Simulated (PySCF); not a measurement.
# How long does PBE0 take for C2H6F2?

C2H6F2 (SMILES C=C.F.F) has 10 atoms, and is taken here as neutral and with spin multiplicity 1. An NMR calculation at the PBE0/pcSseg-2 level (228 basis functions) finished in 24 s in PySCF, on 1 thread of an Arm Neoverse V1. Every run below took under a minute.

Neighbour distances: C–C 1.34 Å, F–H 0.93 to 0.95 Å, C–H 1.09 Å. No bond of normal length joins C2H4, HF and HF, which come within 1.71 Å. TDDFT calculation with polarisability, run with PySCF 2.14.0 (with in-house routines). Settings: def2-SVPD (134 functions); density fitting. CAM-B3LYP (6 singlets and 2 triplets) took 13 s on 1 thread of an Arm Neoverse V1. Result: lowest singlet excitation 7.83 eV, HOMO–LUMO gap 10.60 eV.

The geometry is the same as above. NMR calculation with field gradients, run with PySCF 2.14.0 (with in-house routines). Settings: pcSseg-2 (228 functions); density fitting. PBE0 took 24 s on 1 thread of an Arm Neoverse V1. Result: mean C shielding 42.7 ppm, mean H shielding 25.03 ppm, HOMO–LUMO gap 8.04 eV.

Times are wall-clock times, each measured once on a host shared with other jobs, which makes it rough. The results hold for the settings shown, and need not be converged.
